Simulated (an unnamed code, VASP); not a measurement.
# LuBiF6: results and run times by method

The system is a crystal of composition LuBiF6. A relaxation of cell and atoms at the r²SCAN+rVV10 level (8 atoms, 6×6×4 k mesh) needed 48 min in VASP, with 1 MPI rank on an Intel Xeon (Emerald Rapids).

Starting cell: 8 atoms, space group P4/mmm, edges of 3.509, 3.509 and 7.013 Å, angles of 90°, 10.79 Å³ per atom. Relaxation of cell and atoms, computed with VASP 6.6.1. Settings: plane waves to 660 eV with PAW (Bi_d, F, Lu); a 6×6×4 k mesh; no spin polarisation. r²SCAN+rVV10 took 48 min with 1 MPI rank on an Intel Xeon (Emerald Rapids). Result: relaxed volume 10.75 Å³/atom, gap 3.91 eV.

The time of r²SCAN+rVV10 includes a first relaxation with PBE, which took 11 min.

Starting cell: 8 atoms, space group P4/mmm, edges of 3.835, 3.835 and 7.563 Å, angles of 90°, 13.90 Å³ per atom. Relaxation of cell and atoms, computed with the unnamed code. Settings: plane waves to 420 eV with PAW; a 6×6×4 k mesh; no spin polarisation. PBEsol result: relaxed volume 10.79 Å³/atom, gap 3.18 eV.

Each step of the r²SCAN+rVV10 run was launched with `mpirun -np 1 vasp_std > vasp.out`.

Each time is the wall time of a single run on a shared host, where other jobs can slow it. The unnamed code was a development build of December 2026. Gaps are read on the k mesh, which can miss the band edges. The results hold for the settings shown, and need not be converged.
